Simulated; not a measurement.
# Timings for MgNH2S: PBE, CCSD(T) and more

MgNH2S has 5 atoms, and is taken here with a charge of −1 and with spin multiplicity 1. A run at the CCSD(T)/def2-TZVPPD level (157 basis functions) needed 2.5 min, on 2 threads of an Arm Neoverse V2. Every run below took under five minutes.

Neighbour distances: N–S 1.53 Å, Mg–N 1.99 Å, Mg–H 1.78 Å. Single points, computed with an electronic-structure code. Settings: def2-TZVPPD (157 functions). Each run used 2 threads of an Arm Neoverse V2.
- PBE-D4: 4.0 s; energy −653.87555 hartree
- r²SCAN-D4: 7.5 s; energy −654.14390 hartree
- B3LYP-D4: 7.5 s; energy −654.28489 hartree
- PBE0-D4: 5.5 s; energy −653.91705 hartree, HOMO–LUMO gap 1.78 eV
- ωB97M-V: 25 s; energy −654.17710 hartree
- CCSD(T) (7 frozen orbitals): 2.5 min; energy −653.39704 hartree, correlation energy −0.66088 hartree

With matching settings and hardware, r²SCAN-D4 took about 1.9 times as long as PBE-D4, ωB97M-V about 6.2 times and CCSD(T) about 38 times.

The CCSD(T) run was launched with `dft run in.yaml --threads 2 --pin off --events-out ev --progress --plain --max-ram 4352MiB`.

Times are wall-clock times, each measured once on a shared host, where other jobs can slow it. The times of the program are those of a development build of December 2026. Unless noted, its times include a search for a lower state from other starts. Results belong to these settings; their convergence is not shown here.
